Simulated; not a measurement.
# How long does CCSD(T) take for GaAlNH3O?

GaAlNH3O (SMILES [NH2][Al]1[O][GaH]1) has 7 atoms, and is taken here as neutral and with spin multiplicity 1. A run at the CCSD(T)/def2-QZVPP level (363 basis functions) needed 9.0 s, on one NVIDIA H100 GPU and 2 threads of an AMD EPYC 7R13 (Zen 3). Every run below took under ten seconds.

Neighbour distances include: Ga–Al 2.34 Å, Ga–O 1.88 Å, Al–O 1.71 Å, Al–N 1.76 Å. Single points, computed with an electronic-structure code.

| Method | Basis | Energy (hartree) | Correlation energy (hartree) | HOMO–LUMO gap (eV) | Dipole (D) | Wall time | Hardware | Notes |
| --- | --- | --- | --- | --- | --- | --- | --- | --- |
| LDA | def2-TZVPP (194 functions) | −2294.13832 | – | 2.64 | – | 1.8 s | 2 threads, AMD EPYC 7R13 (Zen 3) |  |
| BLYP-D4 | def2-TZVPP (194 functions) | −2299.26447 | – | 2.70 | – | 2.7 s | 2 threads, AMD EPYC 7R13 (Zen 3) |  |
| B97M-V | def2-TZVPP (194 functions) | −2298.74228 | – | 2.99 | – | 8.5 s | 2 threads, AMD EPYC 7R13 (Zen 3) |  |
| r²SCAN-D4 | def2-TZVPP (194 functions) | −2299.10128 | – | 3.06 | 2.48 | 6.5 s | 2 threads, AMD EPYC 7R13 (Zen 3) | also forces |
| CAM-B3LYP-D4 | def2-TZVPP (194 functions) | −2299.28142 | – | 6.64 | – | 4.0 s | 2 threads, AMD EPYC 7R13 (Zen 3) |  |
| HSE06-D4 | def2-TZVPP (194 functions) | −2298.67865 | – | 3.70 | – | 3.7 s | 2 threads, AMD EPYC 7R13 (Zen 3) |  |
| PBE0-D4 | def2-TZVPP (194 functions) | −2298.69138 | – | 4.46 | – | 3.9 s | 2 threads, AMD EPYC 7R13 (Zen 3) |  |
| B2PLYP | def2-TZVPP (194 functions) | −2298.63408 | – | – | – | 6.5 s | 2 threads, AMD EPYC 7R13 (Zen 3) | 16 frozen orbitals |
| RPA@PBE | def2-TZVPP (194 functions) | −2297.45463 | −1.17015 | – | – | 7.0 s | 2 threads, AMD EPYC 7R13 (Zen 3) | 16 frozen orbitals |
| CCSD(T) | def2-TZVPP (194 functions) | −2297.14398 | −0.79041 | – | – | 2.6 s | 1 × NVIDIA H100 + 2 threads, AMD EPYC 7R13 (Zen 3) | 16 frozen orbitals |
| CCSD(T) | def2-QZVPP (363 functions) | −2297.46635 | −1.05888 | – | – | 9.0 s | 1 × NVIDIA H100 + 2 threads, AMD EPYC 7R13 (Zen 3) | 16 frozen orbitals |

No ratio to LDA/def2-TZVPP is drawn for the higher levels, because of different hardware or settings or possibly different loads on the hosts.

The CCSD(T)/def2-QZVPP run was launched with `dft run in.yaml --threads 2 --pin off --events-out ev --progress --plain --max-ram 22528MiB --backend cuda --devices 0, --max-vram 18GiB`.

Each time is the wall time of a single run on a shared host, where other jobs can slow it. Other jobs may have used the GPU too. The times of the program are those of a development build of December 2026. Unless noted, its times include a search for a lower state from other starts. Results belong to these settings; their convergence is not shown here.
